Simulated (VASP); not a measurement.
# MnTe2 at 4 levels of theory: results, times and hardware

The system is a crystal of composition MnTe2. A run at the r²SCAN level (3 atoms, 5×5×5 k mesh) finished in 29 min in VASP, with 1 MPI rank on an AMD EPYC 7R43 (Zen 3).

Cell: 3 atoms, space group Fm-3m, edges of 4.576 Å, angles of 60°, 22.58 Å³ per atom. Single points with bands on a path and populations, run with VASP 6.6.1. Settings: plane waves to 520 eV with PAW (Mn_pv, Te); a 5×5×5 k mesh; spin-polarised. Each run used 1 MPI rank on an AMD EPYC 7R43 (Zen 3).
- PBE: 5.5 min; no gap, pressure 6.1 GPa, net moment 2.29 μB
- PW91: 11 min; no gap, pressure 5.6 GPa, net moment 2.16 μB
- SCAN: 32 min; no gap, pressure 12.0 GPa, net moment 3.56 μB
- r²SCAN: 29 min; no gap, pressure 14.8 GPa, net moment 3.57 μB

On like hardware and at like settings, r²SCAN took about 2.6 times as long as PW91.

The r²SCAN run was launched with `mpirun -np 1 vasp_std > vasp.out`.

Each time is the wall time of a single run on a host shared with other jobs, which makes it rough. Results belong to these settings; their convergence is not shown here.
